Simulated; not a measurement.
MoN2H4O2 at 3 levels of theory: results, times and hardware

MoN2H4O2 has 9 atoms, and is taken here as neutral and with spin multiplicity 3, which need not be its ground state. A run at the PBE0-D4/def2-TZVP level (188 basis functions) needed 63 s, on 2 threads of an Arm Neoverse V1. Every run below took under five minutes.

Neighbour distances: Mo–O 1.68 Å, Mo–N 1.93 Å, N–H 1.02 Å. Single points, computed with an electronic-structure code. Settings: def2-TZVP (188 functions); unrestricted; no search from other starts; core potential. Each run used 2 threads of an Arm Neoverse V1.

Method     Energy (hartree)  Wall time  Notes
PBE-D4     −330.46808        9.0 s      started from an earlier run
r²SCAN-D4  −330.61031        33 s       started from an earlier run
PBE0-D4    −330.38584        63 s

No ratio to PBE-D4 is drawn for r²SCAN-D4 or PBE0-D4, because of different settings or a start from an earlier run.

The PBE0-D4 run was launched with:
    dft run in.yaml --threads 2 --pin off --events-out ev --progress --plain --max-ram 4352MiB

Each time is the wall time of a single run on a host shared with other jobs, which makes it rough. The times of the program are those of a development build of December 2026. The results hold for the settings shown, and need not be converged.
